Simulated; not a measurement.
How long does r²SCAN take for Cd3Zn2Se5?

The system is a crystal of composition Cd3Zn2Se5. A run at the r²SCAN level (10 atoms, 10×10×10 k mesh) took 15 min, on 4 threads of an Arm Neoverse V2.

Cell: 10 atoms, space group I-4m2, edges of 15.450 Å, angles of 164.3°, 164.3° and 22.3°, 27.13 Å³ per atom. Single points with forces and stress, run with an electronic-structure code. Settings: no spin polarisation. Each one ran with 4 threads of an Arm Neoverse V2.

Method  Basis        k mesh    Gap (eV)  Pressure (GPa)  Largest force (eV/Å)  Wall time  Notes
PBE     PAW, 420 eV  6×6×6     0.64      0.0             0.002                 18 s
r²SCAN  PAW, 500 eV  10×10×10  1.14      −1.7            0.026                 15 min     also bands on a path, DOS, Bader charges, populations and fields on a grid

No cost ratio is given, since the runs differ in settings.

The r²SCAN run was launched with:
    dft run input.yaml --threads 4 --pin off --max-ram 8192MiB --backend cpu --events-out ev --progress --plain --runs-dir out

Times are wall-clock times, each measured once on a shared host, where other jobs can slow it. The times of the program are those of a development build of December 2026. Gaps are read on the k mesh, which can miss the band edges. The results hold for the settings shown, and need not be converged.
